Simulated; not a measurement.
What PBE and MP2 cost for C8H16

C8H16 (SMILES C1CCCCCCC1) has 24 atoms, and is taken here as neutral and with spin multiplicity 1. A run at the MP2/cc-pVTZ level (456 basis functions) took 69 s, on 4 threads of an AMD EPYC (Zen 3). Every run below took under five minutes.

Neighbour distances: C–C 1.53 to 1.54 Å, C–H 1.09 to 1.10 Å. Single points, computed with an electronic-structure code. Each one ran with 4 threads of an AMD EPYC (Zen 3).

Method     Basis                    Energy (hartree)  Dipole (D)  Wall time  Notes
PBE-D4     def2-TZVPP               −314.16886        0.05        20 s       also forces
r²SCAN-D4  def2-TZVPP               −314.40604        0.04        30 s       also forces
B3LYP-D4   def2-TZVPP               −314.64709        0.04        38 s       also forces
PBE0-D4    def2-TZVPP               −314.23041        0.04        46 s       also forces
ωB97M-V    def2-TZVPP               −314.42296        0.04        77 s       also forces
B2PLYP     def2-TZVPP               −314.29135        –           59 s
MP2        cc-pVTZ (456 functions)  −313.75793        –           69 s

At the same numerical settings on the same kind of machine, r²SCAN-D4/def2-TZVPP took about 1.5 times as long as PBE-D4/def2-TZVPP, and ωB97M-V/def2-TZVPP about 3.9 times. No ratio to PBE-D4/def2-TZVPP is drawn for B2PLYP/def2-TZVPP or MP2/cc-pVTZ, since the runs differ in settings.

The MP2/cc-pVTZ run was launched with:
    dft run input.yaml --threads 4 --pin off --max-ram 11264MiB --backend cpu --events-out ev --progress --plain --runs-dir out

Each time is the wall time of a single run on a host shared with other jobs, which makes it rough. The times of the program are those of a development build of December 2026. Unless noted, its times include a search for a lower state from other starts. The results hold for the settings shown, and need not be converged.
